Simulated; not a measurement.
# C3H6BO: results and run times by method

C3H6BO (SMILES C=C[O+]=BC) has 11 atoms, and is taken here with a charge of +1 and with spin multiplicity 1. A run at the CCSD(T)/def2-SVP level (100 basis functions) took 17 s, on 2 threads of an Intel Xeon at 2.5 GHz (Skylake/Cascade Lake). Every run below took under a minute.

Neighbour distances include: C–O 1.40 Å, B–O 1.23 Å, C–C 1.32 Å, B–C 1.50 Å. Single points, computed with an electronic-structure code. Each run used 2 threads of an Intel Xeon at 2.5 GHz (Skylake/Cascade Lake).

| Method | Basis | Energy (hartree) | Correlation energy (hartree) | HOMO–LUMO gap (eV) | Wall time | Notes |
| --- | --- | --- | --- | --- | --- | --- |
| PBE0 | def2-TZVPD (242 functions) | −217.55275 | – | 6.90 | 17 s | also forces |
| MP2 | def2-TZVPP (239 functions) | −217.28428 | −0.78930 | – | 15 s | 5 frozen orbitals |
| CCSD(T) | def2-SVP (100 functions) | −216.96213 | −0.71417 | – | 17 s | 5 frozen orbitals |

No ratio to PBE0/def2-TZVPD is drawn for MP2/def2-TZVPP or CCSD(T)/def2-SVP, since the runs differ in settings.

Another geometry was used too. Neighbour distances include: C–O 1.37 Å, B–O 1.21 Å, C–C 1.32 Å, B–C 1.51 Å. Single point, computed with an electronic-structure code. Settings: def2-SVP (100 functions); no search from other starts. r²SCAN-D4 took 4.2 s on 2 threads of an Intel Xeon at 2.5 GHz (Skylake/Cascade Lake). Result: energy −217.43948 hartree.

The CCSD(T)/def2-SVP run was launched with `dft run input.yaml --threads 2 --pin off --max-ram 4350MiB --events-out events.jsonl --progress --plain --runs-dir runs`.

Each time is the wall time of a single run on a host shared with other jobs, which makes it rough. The program was a development build of December 2026, and later builds may differ in speed. Unless noted, its times include a search for a lower state from other starts. Results belong to these settings; their convergence is not shown here.
